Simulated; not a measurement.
# Timings for GeSiClF: r²SCAN, CCSD(T) and more

GeSiClF (SMILES F[Si](Cl)=[Ge]) has 4 atoms, and is taken here as neutral and with spin multiplicity 1. A run at the CCSD(T)/def2-TZVPP level (163 basis functions) finished in 39 s, on 2 threads of an Arm Neoverse V2. Every run below took under a minute.

Neighbour distances: Ge–Si 2.28 Å, Si–Cl 2.06 Å, Si–F 1.63 Å. Single points, run with an electronic-structure code. Hardware for each run: 2 threads of an Arm Neoverse V2.

| Method | Basis | Energy (hartree) | Correlation energy (hartree) | HOMO–LUMO gap (eV) | Dipole (D) | Wall time | Notes |
| --- | --- | --- | --- | --- | --- | --- | --- |
| PBE0 | def2-TZVPD (183 functions) | −2926.02155 | – | 1.85 | 1.48 | 6.0 s | also forces |
| CCSD(T) | def2-TZVPP (163 functions) | −2924.16426 | −0.81894 | – | – | 39 s | 20 frozen orbitals |

No cost ratio is given, since the runs differ in settings.

Another geometry was used too. Neighbour distances: Ge–Si 2.24 Å, Si–Cl 2.03 Å, Si–F 1.63 Å. Single point, run with an electronic-structure code. Settings: def2-SVP (82 functions); no search from other starts. r²SCAN-D4 took 1.0 s on 2 threads of an Arm Neoverse V2. Result: energy −2925.88939 hartree.

The CCSD(T)/def2-TZVPP run was launched with `dft run input.yaml --threads 2 --pin off --max-ram 4350MiB --events-out events.jsonl --progress --plain --runs-dir runs`.

Times are wall-clock times, each measured once on a shared host, where other jobs can slow it. The times of the program are those of a development build of December 2026. Unless noted, its times include a search for a lower state from other starts. Results belong to these settings; their convergence is not shown here.
